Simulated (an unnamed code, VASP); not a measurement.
# The cost of calculations on MgZn

The system is a crystal of composition MgZn.

Cell: 2 atoms, space group R-3m, edges of 4.773 Å, angles of 38.7°, 19.13 Å³ per atom. Single points with forces and stress, computed with VASP 6.6.1. Settings: plane waves to 520 eV with PAW (Mg, Zn); no spin polarisation.
- PBE (10×10×10 mesh): 70 s with 1 MPI rank on an Intel Xeon Platinum 8259CL (Cascade Lake); no gap, pressure −0.1 GPa
- r²SCAN (1×5×4 mesh): 40 s with 1 MPI rank on an AMD EPYC 9R45 (Zen 5); no gap, pressure 0.2 GPa

No ratio is drawn from the two times, since the runs differ in hardware and settings. The time of r²SCAN includes a first step with PBE, which took 6.3 s.

Another cell: 2 atoms, space group R-3m, edges of 4.863 Å, angles of 37.3°, 18.91 Å³ per atom. Single point with forces, stress, bands on a path, DOS and populations, computed with the unnamed code. Settings: plane waves to 420 eV with PAW; a 9×9×9 k mesh; no spin polarisation; HSE06. Result: no gap, pressure 0.3 GPa.

The HSE06 run was launched with `dft run input.yaml --threads 2 --pin off --max-ram 5120MiB --backend cpu --events-out ev --progress --plain --runs-dir out`.

Each time is the wall time of a single run on a shared host, where other jobs can slow it. The 1×5×4 mesh is coarse, and a denser one would cost more. The results hold for the settings shown, and need not be converged.
